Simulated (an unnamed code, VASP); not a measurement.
# Timings for Ba2MgH6: PBEsol and r²SCAN

The system is a crystal of composition Ba2MgH6. A relaxation of cell and atoms at the r²SCAN+rVV10 level (9 atoms, 8×8×4 k mesh) finished in 71 s in the unnamed code, on 4 threads of an Intel Xeon 6975P-C (Granite Rapids).

Starting cell: 9 atoms, space group C2/m, edges of 4.590, 4.590 and 8.659 Å, angles of 107.6°, 107.6° and 45.8°, 13.73 Å³ per atom. Relaxation of cell and atoms, run with the unnamed code. Settings: plane waves to 500 eV with PAW; an 8×8×4 k mesh; no spin polarisation. r²SCAN+rVV10 took 71 s on 4 threads of an Intel Xeon 6975P-C (Granite Rapids). Result: relaxed volume 14.20 Å³/atom, gap 2.42 eV.

The cell is the same as at the start above. Single point with forces and stress, run with VASP 6.6.1. Settings: plane waves to 600 eV with PAW (Ba_sv, H, Mg); a 6×6×4 k mesh; no spin polarisation; PBEsol. Result: gap 1.72 eV, pressure 0.8 GPa, largest force 0.052 eV/Å.

The r²SCAN+rVV10 run was launched with `dft run input.yaml --threads 4 --pin off --max-ram 4608MiB --backend cpu --events-out ev --progress --plain --runs-dir out`.

Each time is the wall time of a single run on a host shared with other jobs, which makes it rough. The unnamed code was a development build of December 2026, and later builds may differ in speed. Gaps are read on the k mesh, which can miss the band edges. The results hold for the settings shown, and need not be converged.
